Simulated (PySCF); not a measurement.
C7H4O2 at 2 levels of theory: results, times and hardware

C7H4O2 (SMILES C#CC=C=C=CC(=O)O) has 13 atoms, and is taken here as neutral and with spin multiplicity 1. An NMR calculation at the ωB97X-D/IGLO-II level (222 basis functions) finished in 69 s in PySCF, on 1 thread of an Intel Xeon Platinum 8259CL (Cascade Lake). Every run below took under five minutes.

Neighbour distances: C–O 1.21 to 1.35 Å, C–C 1.20 to 1.46 Å, O–H 0.97 Å, C–H 1.05 to 1.08 Å. NMR calculations, run with PySCF 2.14.0 (with in-house routines). Settings: density fitting. Each run used 1 thread of an Intel Xeon Platinum 8259CL (Cascade Lake).

Method   Basis                     Mean C shielding (ppm)  Mean H shielding (ppm)  HOMO–LUMO gap (eV)  Wall time
ωB97X    pcSseg-1 (173 functions)  53.4                    26.39                   8.05                45 s
ωB97X-D  IGLO-II (222 functions)   55.0                    26.90                   7.36                69 s

No ratio is drawn from the two times, since the runs differ in settings.

Each time is the wall time of a single run on a host shared with other jobs, which makes it rough. Results belong to these settings; their convergence is not shown here.
